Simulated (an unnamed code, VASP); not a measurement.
# How long does r²SCAN take for AuSnCl5?

The system is a crystal of composition AuSnCl5. A relaxation of cell and atoms at the r²SCAN+rVV10 level (7 atoms, 6×6×4 k mesh) took 50 min in VASP, with 1 MPI rank on an Intel Xeon.

Starting cell: 7 atoms, space group P4/mmm, edges of 4.521, 4.521 and 7.248 Å, angles of 90°, 21.16 Å³ per atom. Relaxation of cell and atoms, run with VASP 6.6.1. Settings: plane waves to 600 eV with PAW (Au, Cl, Sn_d); a 6×6×4 k mesh; no spin polarisation. r²SCAN+rVV10 took 50 min with 1 MPI rank on an Intel Xeon. Result: relaxed volume 21.86 Å³/atom, no gap.

The time of r²SCAN+rVV10 includes a first step with PBE, which took 94 s.

Starting cell: 7 atoms, space group P4/mmm, edges of 4.826, 4.826 and 8.543 Å, angles of 90°, 28.42 Å³ per atom. Relaxation of cell and atoms, computed with the unnamed code. Settings: plane waves to 420 eV with PAW; a 4×4×4 k mesh; no spin polarisation; PBEsol. Result: relaxed volume 21.16 Å³/atom, no gap.

Each step of the r²SCAN+rVV10 run was launched with `mpirun -np 1 vasp_std > vasp.out`.

Times are wall-clock times, each measured once on a shared host, where other jobs can slow it. Results belong to these settings; their convergence is not shown here.
